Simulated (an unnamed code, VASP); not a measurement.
# Timings for Mo9Ru: r²SCAN

The system is a slab of composition Mo9Ru. A relaxation of the atoms at the r²SCAN level (10 atoms, 12×8×1 k mesh) took 6.0 min in the unnamed code, on 4 threads of an AMD EPYC 7R43 (Zen 3).

Starting cell: 10 atoms, edges of 3.151, 4.456 and 20.912 Å, angles of 90°. Relaxation of the atoms, computed with the unnamed code. Further output: fields on a grid. Settings: plane waves to 500 eV with PAW (an earlier set); a 12×8×1 k mesh; no spin polarisation. r²SCAN took 6.0 min on 4 threads of an AMD EPYC 7R43 (Zen 3). Result: no gap.

Another structure of this composition: 10 atoms, edges of 3.160, 4.469 and 20.939 Å, angles of 90°. Single point with forces and stress, computed with VASP 6.6.1. Settings: plane waves to 400 eV with PAW (Mo_sv, Ru_pv); a 12×8×1 k mesh; no spin polarisation; PBE. Result: no gap, largest force 0.034 eV/Å.

The r²SCAN run was launched with `dft run input.yaml --threads 4 --pin off --max-ram 10240MiB --backend cpu --events-out ev --progress --plain --runs-dir out`.

Times are wall-clock times, each measured once on a shared host, where other jobs can slow it. The times of the unnamed code are those of a development build of December 2026. The results hold for the settings shown, and need not be converged.
